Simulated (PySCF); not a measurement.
# Timings for C4H9FSi: CAM-B3LYP and PBE0

C4H9FSi (SMILES C=C(F)CC[SiH3]) has 15 atoms, and is taken here as neutral and with spin multiplicity 1. An NMR calculation at the PBE0/pcSseg-1 level (154 basis functions) finished in 20 s in PySCF, on 1 thread of an Arm Neoverse V2. Every run below took under a minute.

Neighbour distances include: Si–C 1.90 Å, C–F 1.36 Å, C–C 1.32 to 1.53 Å, Si–H 1.46 to 1.47 Å. NMR calculations, computed with PySCF 2.14.0 (with in-house routines). Settings: density fitting. Each one ran with 1 thread of an Arm Neoverse V2.

| Method | Basis | Mean C shielding (ppm) | Mean H shielding (ppm) | HOMO–LUMO gap (eV) | Wall time | Notes |
| --- | --- | --- | --- | --- | --- | --- |
| CAM-B3LYP | IGLO-II (199 functions) | 105.8 | 29.12 | 10.13 | 24 s |  |
| PBE0 | pcSseg-1 (154 functions) | 106.6 | 28.70 | 7.68 | 20 s | also field gradients and fields on a grid |

No ratio is drawn from the two times, since the runs differ in settings.

Times are wall-clock times, each measured once on a host shared with other jobs, which makes it rough. Results belong to these settings; their convergence is not shown here.
